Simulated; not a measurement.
# How long does CCSD(T) take for BSiHClF3?

BSiHClF3 (SMILES F[Si](F)(F)BCl) has 7 atoms, and is taken here as neutral and with spin multiplicity 1. A run at the CCSD(T)/def2-TZVPP level (222 basis functions) took 3.4 min, on 4 threads of an Arm Neoverse N1.

Neighbour distances: Si–F 1.58 Å, B–Cl 1.73 Å, B–Si 2.01 Å, B–H 1.19 Å. Single points, computed with an electronic-structure code. Each run used 4 threads of an Arm Neoverse N1.

| Method | Basis | Energy (hartree) | Correlation energy (hartree) | HOMO–LUMO gap (eV) | Dipole (D) | Wall time | Notes |
| --- | --- | --- | --- | --- | --- | --- | --- |
| LDA | def2-TZVPP (222 functions) | −1070.25028 | – | 3.33 | – | 1.6 s |  |
| BLYP-D4 | def2-TZVPP (222 functions) | −1075.04845 | – | 3.59 | – | 2.7 s |  |
| B97M-V | def2-TZVPP (222 functions) | −1074.78312 | – | 4.08 | – | 14 s |  |
| r²SCAN-D4 | def2-TZVPP (222 functions) | −1074.88137 | – | 4.04 | 1.73 | 7.0 s | also forces |
| HSE06-D4 | def2-TZVPP (222 functions) | −1074.45440 | – | 5.01 | – | 4.7 s |  |
| PBE0-D4 | def2-TZVPP (222 functions) | −1074.48245 | – | 5.80 | – | 4.0 s |  |
| r²SCAN0-D4 | def2-TZVPP (222 functions) | −1074.83416 | – | 6.13 | – | 7.5 s |  |
| B2PLYP | def2-TZVPP (222 functions) | −1074.64907 | – | – | – | 7.5 s | 14 frozen orbitals |
| MP2 | def2-QZVPP (398 functions) | −1073.71035 | −1.24406 | – | – | 23 s | 14 frozen orbitals |
| RPA@PBE | def2-TZVPP (222 functions) | −1074.11123 | −1.75986 | – | – | 6.5 s | 14 frozen orbitals |
| CCSD(T) | def2-TZVPP (222 functions) | −1073.63083 | −1.20242 | – | – | 3.4 min | 14 frozen orbitals |

At the same numerical settings on the same kind of machine, B2PLYP/def2-TZVPP took about 4.6 times as long as LDA/def2-TZVPP, RPA@PBE/def2-TZVPP about 3.9 times and CCSD(T)/def2-TZVPP about 120 times. No ratio to LDA/def2-TZVPP is drawn for r²SCAN-D4/def2-TZVPP or MP2/def2-QZVPP, since the runs differ in settings.

The CCSD(T)/def2-TZVPP run was launched with `dft run in.yaml --threads 4 --pin off --events-out ev --progress --plain --max-ram 10444MiB`.

Times are wall-clock times, each measured once on a shared host, where other jobs can slow it. The times of the program are those of a development build of December 2026. Unless noted, its times include a search for a lower state from other starts. The results hold for the settings shown, and need not be converged.
